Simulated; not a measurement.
# How long does CCSD(T) take for C2H8B2?

C2H8B2 (SMILES BC(B)C) has 12 atoms, and is taken here as neutral and with spin multiplicity 1. A run at the CCSD(T)/def2-TZVPP level (236 basis functions) needed 9.4 min, on 2 threads of an Arm Neoverse V1.

Neighbour distances: C–C 1.52 Å, B–C 1.55 Å, C–H 1.09 to 1.11 Å, B–H 1.20 Å. Single points, run with an electronic-structure code. Each run used 2 threads of an Arm Neoverse V1.

| Method | Basis | Energy (hartree) | Correlation energy (hartree) | HOMO–LUMO gap (eV) | Dipole (D) | Wall time | Notes |
| --- | --- | --- | --- | --- | --- | --- | --- |
| BLYP-D4 | def2-TZVPP (236 functions) | −130.65341 | – | 4.57 | – | 3.1 s |  |
| revPBE-D4 | def2-TZVPP (236 functions) | −130.70301 | – | 4.59 | – | 2.9 s |  |
| B97M-V | def2-TZVPP (236 functions) | −130.74804 | – | 5.17 | – | 14 s |  |
| r²SCAN-D4 | def2-TZVPP (236 functions) | −130.63245 | – | 5.14 | 0.86 | 7.0 s | also forces |
| CAM-B3LYP-D4 | def2-TZVPP (236 functions) | −130.64380 | – | 9.32 | – | 4.4 s |  |
| HSE06-D4 | def2-TZVPP (236 functions) | −130.53962 | – | 6.03 | – | 4.1 s |  |
| PBE0-D4 | def2-TZVPP (236 functions) | −130.54969 | – | 6.81 | – | 3.7 s |  |
| B2PLYP | def2-TZVPP (236 functions) | −130.58697 | – | – | – | 7.5 s | 4 frozen orbitals |
| MP2 | def2-QZVPP (468 functions) | −130.36756 | −0.59173 | – | – | 36 s | 4 frozen orbitals |
| RPA@PBE | def2-TZVPP (236 functions) | −130.73772 | −1.00555 | – | – | 8.0 s | 4 frozen orbitals |
| CCSD(T) | def2-TZVPP (236 functions) | −130.40122 | −0.63190 | – | – | 9.4 min | 4 frozen orbitals |

On like hardware and at like settings, B2PLYP/def2-TZVPP took about 2.4 times as long as BLYP-D4/def2-TZVPP, RPA@PBE/def2-TZVPP about 2.6 times and CCSD(T)/def2-TZVPP about 180 times. No ratio to BLYP-D4/def2-TZVPP is drawn for r²SCAN-D4/def2-TZVPP or MP2/def2-QZVPP, since the runs differ in settings.

The CCSD(T)/def2-TZVPP run was launched with `dft run in.yaml --threads 2 --pin off --events-out ev --progress --plain --max-ram 4352MiB`.

Times are wall-clock times, each measured once on a host shared with other jobs, which makes it rough. The times of the program are those of a development build of December 2026. Unless noted, its times include a search for a lower state from other starts. The results hold for the settings shown, and need not be converged.
